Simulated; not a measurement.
# The cost of calculations on C5H7BrO2

C5H7BrO2 (SMILES O=CC1CC(Br)CO1) has 15 atoms, and is taken here as neutral and with spin multiplicity 1. A run at the CCSD(T)/def2-SVP level (165 basis functions) needed 2.9 min, on 2 threads of an Intel Xeon at 2.7 GHz. Every run below took under five minutes.

Neighbour distances: C–Br 1.98 Å, C–O 1.20 to 1.42 Å, C–C 1.52 to 1.54 Å, C–H 1.10 to 1.12 Å. Single points, run with an electronic-structure code. Each one ran with 2 threads of an Intel Xeon at 2.7 GHz.
- MP2 (def2-TZVPP, 363 functions; 16 frozen orbitals): 47 s; energy −2917.22943 hartree, correlation energy −1.56264 hartree
- CCSD(T) (def2-SVP, 165 functions; 16 frozen orbitals): 2.9 min; energy −2916.31811 hartree, correlation energy −1.36258 hartree

No cost ratio is given, since the runs differ in settings.

Another geometry was used too. Neighbour distances: C–Br 1.95 Å, C–O 1.20 to 1.42 Å, C–C 1.52 to 1.54 Å, C–H 1.09 to 1.10 Å. Single point, computed with an electronic-structure code. Settings: def2-SVP (165 functions); no search from other starts. r²SCAN-D4 took 6.3 s on 2 threads of an Intel Xeon at 2.7 GHz. Result: energy −2918.55721 hartree, HOMO–LUMO gap 4.12 eV.

The CCSD(T)/def2-SVP run was launched with `dft run input.yaml --threads 2 --pin off --max-ram 5220MiB --events-out events.jsonl --progress --plain --runs-dir runs`.

Times are wall-clock times, each measured once on a host shared with other jobs, which makes it rough. The program was a development build of December 2026, and later builds may differ in speed. Unless noted, its times include a search for a lower state from other starts. The results hold for the settings shown, and need not be converged.
